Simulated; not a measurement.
# The cost of calculations on CH7F3N2Si2

CH7F3N2Si2 (SMILES N[SiH](N[SiH3])C(F)(F)F) has 15 atoms, and is taken here as neutral and with spin multiplicity 1. A run at the CCSD(T)/def2-SVP level (155 basis functions) took 2.4 min, on 2 threads of an Intel Xeon at 2.5 GHz (Skylake/Cascade Lake). Every run below took under five minutes.

Neighbour distances include: Si–N 1.71 to 1.75 Å, Si–C 1.94 Å, C–F 1.34 to 1.35 Å, Si–H 1.49 Å. Single points, run with an electronic-structure code. Hardware for each run: 2 threads of an Intel Xeon at 2.5 GHz (Skylake/Cascade Lake).

| Method | Basis | Energy (hartree) | Correlation energy (hartree) | Wall time | Notes |
| --- | --- | --- | --- | --- | --- |
| MP2 | def2-TZVPP (368 functions) | −1028.91544 | −1.56956 | 54 s | 16 frozen orbitals |
| CCSD(T) | def2-SVP (155 functions) | −1027.87610 | −1.29922 | 2.4 min | 16 frozen orbitals |

No cost ratio is given, since the runs differ in settings.

Another geometry was used too. Neighbour distances include: Si–N 1.71 to 1.74 Å, Si–C 1.95 Å, C–F 1.35 Å, Si–H 1.46 Å. Single point, run with an electronic-structure code. Settings: def2-SVP (155 functions); no search from other starts. r²SCAN-D4 took 6.9 s on 2 threads of an Intel Xeon at 2.5 GHz (Skylake/Cascade Lake). Result: energy −1029.62829 hartree, HOMO–LUMO gap 6.44 eV.

The CCSD(T)/def2-SVP run was launched with `dft run input.yaml --threads 2 --pin off --max-ram 5220MiB --events-out events.jsonl --progress --plain --runs-dir runs`.

Each time is the wall time of a single run on a host shared with other jobs, which makes it rough. The times of the program are those of a development build of December 2026. Unless noted, its times include a search for a lower state from other starts. Results belong to these settings; their convergence is not shown here.
